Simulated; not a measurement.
# The cost of calculations on SiNH2OF2

SiNH2OF2 (SMILES [NH]O[SiH](F)F) has 7 atoms, and is taken here as neutral and with spin multiplicity 2. A run at the r²SCAN-D4/def2-SVP level (84 basis functions) finished in 1.8 s, on 1 thread of an Intel Xeon 6975P-C (Granite Rapids).

Neighbour distances include: Si–F 1.58 to 1.59 Å, Si–O 1.63 Å, N–O 1.33 Å, Si–H 1.43 Å. Single points, computed with an electronic-structure code. Settings: unrestricted. Hardware for each run: 1 thread of an Intel Xeon 6975P-C (Granite Rapids).

| Method | Basis | Energy (hartree) | Wall time | Notes |
| --- | --- | --- | --- | --- |
| r²SCAN-D4 | def2-SVP (84 functions) | −619.87434 | 1.8 s | no search from other starts |
| HF | STO-3G (31 functions) | −610.41724 | 0.18 s |  |

No ratio is drawn from the two times, since the runs differ in settings.

The r²SCAN-D4/def2-SVP run was launched with `dft run input.yaml --threads 1 --pin off --max-ram 2610MiB --events-out events.jsonl --progress --plain --runs-dir runs`.

Times are wall-clock times, each measured once on a shared host, where other jobs can slow it. The program was a development build of December 2026, and later builds may differ in speed. Unless noted, its times include a search for a lower state from other starts. Results belong to these settings; their convergence is not shown here.
